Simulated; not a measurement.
B2N2H4F4 at 3 levels of theory: results, times and hardware

B2N2H4F4 (SMILES [NH3+][B-](F)(F)[NH+]=[B-](F)F) has 12 atoms, and is taken here as neutral and with spin multiplicity 1. A run at the CCSD(T)/def2-SVP level (132 basis functions) needed 63 s, on 2 threads of an Arm Neoverse V1. Every run below took under five minutes.

Neighbour distances: B–F 1.33 to 1.38 Å, B–N 1.39 to 1.65 Å, N–H 1.01 to 1.02 Å. Single points, computed with an electronic-structure code. Each run used 2 threads of an Arm Neoverse V1.

Method   Basis                       Energy (hartree)  Correlation energy (hartree)  Wall time  Notes
MP2      def2-TZVPP (304 functions)  −560.59394        −1.62164                      13 s       8 frozen orbitals
CCSD(T)  def2-SVP (132 functions)    −559.59419        −1.30532                      63 s       8 frozen orbitals

No ratio is drawn from the two times, since the runs differ in settings.

Another geometry was used too. Neighbour distances: B–F 1.33 to 1.37 Å, B–N 1.38 to 1.67 Å, N–H 1.01 to 1.02 Å. Single point, computed with an electronic-structure code. Settings: def2-SVP (132 functions); no search from other starts. r²SCAN-D4 took 3.0 s on 2 threads of an Arm Neoverse V1. Result: energy −560.66145 hartree, HOMO–LUMO gap 7.38 eV.

The CCSD(T)/def2-SVP run was launched with:
    dft run input.yaml --threads 2 --pin off --max-ram 6090MiB --events-out events.jsonl --progress --plain --runs-dir runs

Each time is the wall time of a single run on a host shared with other jobs, which makes it rough. The times of the program are those of a development build of December 2026. Unless noted, its times include a search for a lower state from other starts. Results belong to these settings; their convergence is not shown here.
